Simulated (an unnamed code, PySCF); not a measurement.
# What r²SCAN and CCSD(T) cost for C4H6S

C4H6S (SMILES S=CC1CC1) has 11 atoms, and is taken here as neutral and with spin multiplicity 1. A run at the CCSD(T)/def2-SVP level (104 basis functions) took 5.7 s in the unnamed code, on 2 threads of an Intel Xeon 6975P-C (Granite Rapids).

Neighbour distances: C–S 1.63 Å, C–C 1.46 to 1.53 Å, C–H 1.09 to 1.11 Å. Single points, run with the unnamed code. Each run used 2 threads of an Intel Xeon 6975P-C (Granite Rapids).
- MP2 (def2-TZVPP, 250 functions; 9 frozen orbitals): 4.2 s; energy −553.34014 hartree, correlation energy −0.83234 hartree
- CCSD(T) (def2-SVP, 104 functions; 9 frozen orbitals): 5.7 s; energy −552.95239 hartree, correlation energy −0.75177 hartree

No ratio is drawn from the two times, since the runs differ in settings.

Another geometry was used too. Neighbour distances: C–S 1.59 Å, C–C 1.41 to 1.56 Å, C–H 1.05 to 1.12 Å. The geometry need not be a minimum. TDDFT calculation with polarisability, run with PySCF 2.14.0 (with in-house routines). Settings: def2-SVPD (155 functions); density fitting; PBE0 (5 singlets). Result: lowest singlet excitation 2.60 eV, HOMO–LUMO gap 4.38 eV.

Another geometry was used too. Neighbour distances: C–S 1.62 Å, C–C 1.45 to 1.52 Å, C–H 1.08 to 1.09 Å. Single point, run with the unnamed code. Settings: def2-SVP (104 functions); no search from other starts. r²SCAN-D4 took 0.91 s on 2 threads of an Intel Xeon 6975P-C (Granite Rapids). Result: energy −553.81489 hartree, HOMO–LUMO gap 2.51 eV.

The CCSD(T)/def2-SVP run was launched with `dft run input.yaml --threads 2 --pin off --max-ram 5220MiB --events-out events.jsonl --progress --plain --runs-dir runs`.

Each time is the wall time of a single run on a host shared with other jobs, which makes it rough. The unnamed code was a development build of December 2026, and later builds may differ in speed. Unless noted, its times include a search for a lower state from other starts. The results hold for the settings shown, and need not be converged.
